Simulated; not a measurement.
# AuGe127 at 2 levels of theory: results, times and hardware

The system is a supercell of composition AuGe127 with a charge of −1 per cell. A run at the HSE06 level (128 atoms, 1×1×1 shifted k mesh) took 6.8 min, on one NVIDIA GB300 GPU and 8 threads of an Arm Neoverse V2. Every run below took under ten minutes.

Cell: 128 atoms, edges of 16.053 Å, angles of 60°, 22.85 Å³ per atom. Single point with forces, populations and analysis of states, run with an electronic-structure code. Settings: plane waves to 420 eV with PAW; a 1×1×1 shifted k mesh; no spin polarisation; symmetry off. HSE06 took 6.8 min on one NVIDIA GB300 GPU and 8 threads of an Arm Neoverse V2. Result: largest force 0.319 eV/Å.

At one k point in this cell, the results of HSE06 may be off.

Starting cell: 128 atoms, edges of 16.053 Å, angles of 60°, 22.85 Å³ per atom. Its atoms' positions may differ from those above. Relaxation of the atoms, run with an electronic-structure code. Further output: populations. Settings: plane waves to 420 eV with PAW; a 1×1×1 shifted k mesh; no spin polarisation; symmetry off. PBEsol took 20 s on one NVIDIA GB300 GPU and 8 threads of an Arm Neoverse V2. Result: gap 0.10 eV.

The HSE06 run was launched with `dft run in.yaml --threads 8 --pin off --max-ram 118750MiB --runs-dir r --events-out ev --progress --plain --backend cuda --devices 0,`.

Times are wall-clock times, each measured once on a shared host, where other jobs can slow it. Other jobs may have used the GPU too. The program was a development build of December 2026, and later builds may differ in speed. Gaps lie between the cell's highest filled and lowest empty level on the k mesh. Results belong to these settings; their convergence is not shown here.
